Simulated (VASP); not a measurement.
# How long does HSE06 take for Ta3Cd?

The system is a crystal of composition Ta3Cd. A run at the HSE06 level (8 atoms, 3×3×1 k mesh) finished in 59 min in VASP, with 1 MPI rank on an Intel Xeon.

Cell: 8 atoms, space group P6_3/mmc, edges of 4.931, 4.931 and 8.739 Å, angles of 90°, 90° and 120°, 23.01 Å³ per atom. Single points with forces and stress, run with VASP 6.6.1. Settings: no spin polarisation.

| Method | Basis | k mesh | Gap (eV) | Pressure (GPa) | Largest force (eV/Å) | Wall time | Hardware | Notes |
| --- | --- | --- | --- | --- | --- | --- | --- | --- |
| PBE | PAW (Cd, Ta_pv), 500 eV | 4×4×2 | none | −17.8 | 0.574 | 2.9 min | 1 MPI rank, AMD EPYC (Zen 5) |  |
| HSE06 | PAW (Cd, Ta_pv), 400 eV | 3×3×1 | none | −19.7 | 0.170 | 59 min | 1 MPI rank, Intel Xeon | also fields on a grid |

No ratio is drawn from the two times, since the runs differ in hardware and settings. The time of HSE06 includes a first step with PBE, which took 35 s.

Each step of the HSE06 run was launched with `mpirun -np 1 vasp_std > vasp.out`.

Times are wall-clock times, each measured once on a shared host, where other jobs can slow it. The 3×3×1 mesh is coarse, and a denser one would cost more. Results belong to these settings; their convergence is not shown here.
